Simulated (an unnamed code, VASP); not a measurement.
The cost of calculations on VCo

The system is a crystal of composition VCo. A relaxation of cell and atoms at the r²SCAN-D3(BJ) level (2 atoms, 11×11×11 k mesh) finished in 9.9 min in VASP, with 1 MPI rank on an Intel Xeon 6975P-C (Granite Rapids).

Starting cell: 2 atoms, space group Fm-3m, edges of 3.074 Å, angles of 60°, 10.26 Å³ per atom. Relaxations of cell and atoms, run with VASP 6.6.1. Further output: populations. Settings: plane waves to 600 eV with PAW (Co, V_sv); an 11×11×11 k mesh; spin-polarised. Hardware for each run: 1 MPI rank on an Intel Xeon 6975P-C (Granite Rapids).

Method         Relaxed volume (Å³/atom)  Gap (eV)  Wall time
LAK            13.13                     none      25 min
r²SCAN-D3(BJ)  12.39                     none      9.9 min

No ratio is drawn from the two times, since the runs differ in settings.

The cell is the same as at the start above. Single point with forces, stress and populations, computed with the unnamed code. Settings: all-electron LAPW; an 11×11×11 k mesh; spin-polarised; PBE. Result: no gap, pressure 68.4 GPa.

The r²SCAN-D3(BJ) run was launched with:
    mpirun -np 1 vasp_std > vasp.out

Each time is the wall time of a single run on a host shared with other jobs, which makes it rough. The unnamed code was a development build of December 2026. Some runs may not have reached the lowest state. The results hold for the settings shown, and need not be converged.
